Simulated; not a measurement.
# How long does CCSD(T) take for Zr3N3?

Zr3N3 has 6 atoms, and is taken here as neutral and with spin multiplicity 2. A run at the CCSD(T)/def2-SVP level (135 basis functions) needed 5.2 min, on 4 threads of an Arm Neoverse V2, building on an earlier run. Every run below took under ten minutes.

Neighbour distances: Zr–Zr 2.76 to 2.87 Å, Zr–N 1.92 to 2.22 Å, N–N 1.38 Å. Single points, run with an electronic-structure code. Settings: unrestricted; no search from other starts; core potential; started from an earlier run. Hardware for each run: 4 threads of an Arm Neoverse V2.
- BLYP-D4 (def2-TZVP, 213 functions): 10 s; energy −305.40972 hartree
- PBE-D4 (def2-TZVP, 213 functions; also forces): 10 s; energy −305.39185 hartree, dipole 1.73 D
- B97M-V (def2-TZVP, 213 functions): 37 s; energy −305.48738 hartree
- r²SCAN-D4 (def2-TZVP, 213 functions): 60 s; energy −305.47930 hartree
- PBE0-D4 (def2-TZVP, 213 functions): 35 s; energy −305.26660 hartree
- CCSD(T) (def2-SVP, 135 functions; 3 frozen orbitals): 5.2 min; energy −304.02058 hartree, correlation energy −1.34737 hartree

No ratio to PBE-D4/def2-TZVP is drawn for the higher levels, since the runs differ in settings. ⟨S²⟩ of the unrestricted determinant reaches 1.84, against 0.75 for a pure spin state. The T1 diagnostic reaches 0.067, so coupled cluster is less dependable here than usual.

The CCSD(T)/def2-SVP run was launched with `dft run in.yaml --threads 4 --pin off --events-out ev --progress --plain --max-ram 4787MiB`.

Times are wall-clock times, each measured once on a shared host, where other jobs can slow it. The program was a development build of December 2026, and later builds may differ in speed. Results belong to these settings; their convergence is not shown here.
